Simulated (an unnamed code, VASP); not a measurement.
# Y15NbO24: results and run times by method

The system is a supercell of composition Y15NbO24 with a charge of +2 per cell. A run at the HSE06 level (40 atoms, 1×1×1 shifted k mesh) finished in 61 s in the unnamed code, on 8 threads of an Arm Neoverse V1, building on an earlier run.

Cell: 40 atoms, edges of 9.229 Å, angles of 109.5°, 15.13 Å³ per atom. Single points with forces, run with the unnamed code. Settings: a 1×1×1 shifted k mesh; no spin polarisation. Each run used 8 threads of an Arm Neoverse V1.
- PBE (plane waves to 550 eV with PAW (an earlier set)): 8.3 s; gap 3.82 eV, largest force 0.030 eV/Å
- r²SCAN (plane waves to 500 eV with PAW (an earlier set)): 9.9 s; gap 4.19 eV, largest force 0.145 eV/Å
- HSE06 (plane waves to 420 eV with PAW (an earlier set); started from an earlier run; also populations and analysis of states): 61 s; gap 5.30 eV, largest force 0.423 eV/Å

No ratio to PBE is drawn for r²SCAN or HSE06, since the runs differ in settings.

Cell: 40 atoms, edges of 9.229 Å, angles of 109.5°, 15.13 Å³ per atom. Its atoms' positions may differ from those above. Single point with forces and stress, run with VASP 6.6.1. Settings: plane waves to 520 eV with PAW (Nb_sv, O, Y_sv); a 1×1×1 shifted k mesh; no spin polarisation; symmetry off; PBE0 (PRECFOCK = Fast). Result: largest force 4.512 eV/Å.

The forces show that the atoms are well away from equilibrium.

The HSE06 run was launched with `dft run input.yaml --threads 8 --pin off --max-ram 18841MiB --backend cpu --events-out ev --progress --plain --runs-dir out`.

Times are wall-clock times, each measured once on a host shared with other jobs, which makes it rough. The unnamed code was a development build of December 2026, and later builds may differ in speed. Gaps lie between the cell's highest filled and lowest empty level on the k mesh. The 1×1×1 mesh is coarse, and a denser one would cost more. The results hold for the settings shown, and need not be converged.
